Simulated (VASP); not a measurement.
# BN, piezoelectric tensors: which settings are enough?

BN, F-43m (no. 216), 2 atoms in the cell. PBE, piezoelectric tensors; PAW potentials N, B (PBE set). VASP 6.6.1.

Wanted: relaxed-ion piezoelectric stress constants within 0.03 C/m²; bulk modulus within 2 %; shear modulus within 4 %; static dielectric tensor within 3 %.

Geometry: relaxed with this functional.

POSCAR:
```
BN
1.0
    0.0000000000      1.8123932635      1.8123932635
    1.8123932635      0.0000000000      1.8123932635
    1.8123932635      1.8123932635      0.0000000000
N B
1 1
Direct
    0.2500000000      0.2500000000      0.2500000000
    0.0000000000      0.0000000000      0.0000000000
```

The series start from k mesh: 12x12x12; Plane-wave cutoff (eV): 600; SCF threshold (eV): 1e-8; Precision mode: Accurate; Method: LEPSILON. Each series keeps the choices made before it, and each single choice may use up half of a tolerance.

On the elastic constants: by a convention, VASP's IBRION = 6 tables leave the cell's pressure out of the nine constants of the upper-left block (C11, C12, …, C33), while the moduli follow from the slopes of stress against strain, which include it. A cell that was relaxed at other settings is under some stress, which a low cutoff or a coarse mesh can make large. So each run's own pressure, from the first "in kB" line of its OUTCAR, was added to those nine before the moduli below were worked out. For the runs in the tables it lies between −6.0 and 0.32 GPa (negative under tension).

## k mesh

| k mesh | Relaxed-ion piezoelectric stress constants (C/m²) | Bulk modulus (GPa) | Shear modulus (GPa) | Static dielectric tensor | Time (s) |
|---|---|---|---|---|---|
| 6x6x6 | -0.888 | 373.3 | 381.2 | 7.084 | 34 |
| 8x8x8 | -0.880 | 373.1 | 381.6 | 6.968 | 51 |
| 10x10x10 | -0.879 | 373.1 | 381.6 | 6.952 | 83 |
| 12x12x12 | -0.879 | 373.1 | 381.6 | 6.949 | 128 |
| 14x14x14 (reference) | -0.879 | 373.1 | 381.6 | 6.949 | 140 |

Chosen: 8x8x8, the loosest value from which every tighter one stays within half of the tolerance.

## Plane-wave cutoff (eV)

| Plane-wave cutoff (eV) | Relaxed-ion piezoelectric stress constants (C/m²) | Bulk modulus (GPa) | Shear modulus (GPa) | Static dielectric tensor | Time (s) |
|---|---|---|---|---|---|
| 400 | -0.853 | 407.4 | 408.3 | 6.947 | 40 |
| 460 | -0.870 | 384.6 | 389.6 | 6.961 | 34 |
| 520 | -0.876 | 374.2 | 382.3 | 6.969 | 40 |
| 600 | -0.880 | 373.1 | 381.6 | 6.968 | 51 |
| 720 | -0.879 | 375.5 | 382.8 | 6.971 | 45 |
| 840 (reference) | -0.880 | 375.3 | 382.6 | 6.972 | 54 |

Chosen: 520.

## SCF threshold (eV)

| SCF threshold (eV) | Relaxed-ion piezoelectric stress constants (C/m²) | Bulk modulus (GPa) | Shear modulus (GPa) | Static dielectric tensor | Time (s) |
|---|---|---|---|---|---|
| 1e-5 | -0.871 | 377.2 | 382.8 | 6.97 | 34 |
| 1e-6 | -0.876 | 374.3 | 382.4 | 6.97 | 36 |
| 1e-7 | -0.875 | 374.2 | 382.4 | 6.97 | 29 |
| 1e-8 (reference) | -0.876 | 374.2 | 382.3 | 6.969 | 40 |

Chosen: 1e-5.

Taking the looser value saves no time here.

## Precision mode

| Precision mode | Relaxed-ion piezoelectric stress constants (C/m²) | Bulk modulus (GPa) | Shear modulus (GPa) | Static dielectric tensor | Time (s) |
|---|---|---|---|---|---|
| Accurate | -0.871 | 377.2 | 382.8 | 6.97 | 34 |
| Normal | -0.871 | 376.9 | 382.6 | 6.97 | 17 |
| Single | -0.871 | 377 | 382.6 | 6.973 | 32 |

Chosen: Normal, the fastest of those that stay within half of the tolerance.

## Method

| Method | Relaxed-ion piezoelectric stress constants (C/m²) | Bulk modulus (GPa) | Shear modulus (GPa) | Static dielectric tensor | Time (s) |
|---|---|---|---|---|---|
| LEPSILON | -0.871 | 376.9 | 382.6 | 6.97 | 17 |
| LEPSILON with LPEAD | -0.871 | 376.9 | 382.6 | 6.945 | 24 |

Chosen: LEPSILON; no other choice that stays within half of the tolerance saves 30 % of the time.

## All choices together

| Input | Relaxed-ion piezoelectric stress constants (C/m²) | Bulk modulus (GPa) | Shear modulus (GPa) | Static dielectric tensor | Time (s) |
|---|---|---|---|---|---|
| program defaults, k mesh 8x8x8 (naive) | -0.835 | 407.6 | 408.4 | 6.923 | 15 |
| chosen settings | -0.871 | 376.9 | 382.6 | 6.97 | 17 |
| reference settings throughout | -0.879 | 375.3 | 382.6 | 6.953 | 155 |

The tolerance is met.

## The input

INCAR:
```
PREC = Normal
ENCUT = 520
EDIFF = 1E-5
ISMEAR = 0
SIGMA = 0.02
LREAL = False
LASPH = True
ALGO = Normal
NELM = 120
LWAVE = False
LCHARG = False
GGA = PE
LEPSILON = True
IBRION = 6
NFREE = 2
POTIM = 0.015
NSW = 1
ISIF = 3
KPAR = 4
```

KPOINTS:
```
Automatic mesh
0
Gamma
  8 8 8
  0 0 0
```

Commands:
```
cat potpaw_PBE.64/N/POTCAR potpaw_PBE.64/B/POTCAR > POTCAR
mpirun -np 4 vasp_std > vasp.out
```

Limits: differences of forces, stresses or dipoles magnify SCF noise, so a threshold of 1e-7 eV is safer than a looser one that happens to pass; the cell was relaxed beforehand at a higher cutoff and on a dense mesh; whether these settings would do for relaxing it wasn't tried.

The chosen input took VASP 6.6.1 17 s on 4 cores (Intel Xeon Platinum 8488C (Sapphire Rapids)), a shared host.

## An input that fails: IBRION = 8, for which VASP prints no elastic tensor

It runs to its end, but its output holds no elastic tensor.

Changes against the starting input:
```
- IBRION = 6
+ IBRION = 8
```
